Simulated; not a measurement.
# Timings for Sn4Te3: PBE, MP2 and more

Sn4Te3 has 7 atoms, and is taken here as neutral and with spin multiplicity 1. A run at the MP2/def2-SVP level (182 basis functions) finished in 11 s, on 4 threads of an Arm Neoverse V1, building on an earlier run. Every run below took under a minute.

Neighbour distances: Sn–Te 2.77 to 3.09 Å, Sn–Sn 2.93 to 3.10 Å. Single points, computed with an electronic-structure code. Settings: no search from other starts; core potential; started from an earlier run. Each run used 4 threads of an Arm Neoverse V1.

| Method | Basis | Energy (hartree) | Correlation energy (hartree) | HOMO–LUMO gap (eV) | Dipole (D) | Wall time | Notes |
| --- | --- | --- | --- | --- | --- | --- | --- |
| LDA | def2-TZVP (350 functions) | −1659.18979 | – | 1.23 | – | 6.0 s |  |
| PBE-D4 | def2-TZVP (350 functions) | −1661.64826 | – | 1.27 | 2.24 | 14 s | also forces |
| r²SCAN-D4 | def2-TZVP (350 functions) | −1662.27147 | – | 1.44 | – | 25 s |  |
| PBE0-D4 | def2-TZVP (350 functions) | −1661.71224 | – | 2.44 | – | 34 s |  |
| MP2 | def2-SVP (182 functions) | −1655.40153 | −0.75751 | – | – | 11 s | 28 frozen orbitals |

No ratio to PBE-D4/def2-TZVP is drawn for r²SCAN-D4/def2-TZVP, PBE0-D4/def2-TZVP or MP2/def2-SVP, since the runs differ in settings.

The MP2/def2-SVP run was launched with `dft run in.yaml --threads 4 --pin off --events-out ev --progress --plain --max-ram 4787MiB`.

Times are wall-clock times, each measured once on a shared host, where other jobs can slow it. The program was a development build of December 2026, and later builds may differ in speed. The results hold for the settings shown, and need not be converged.
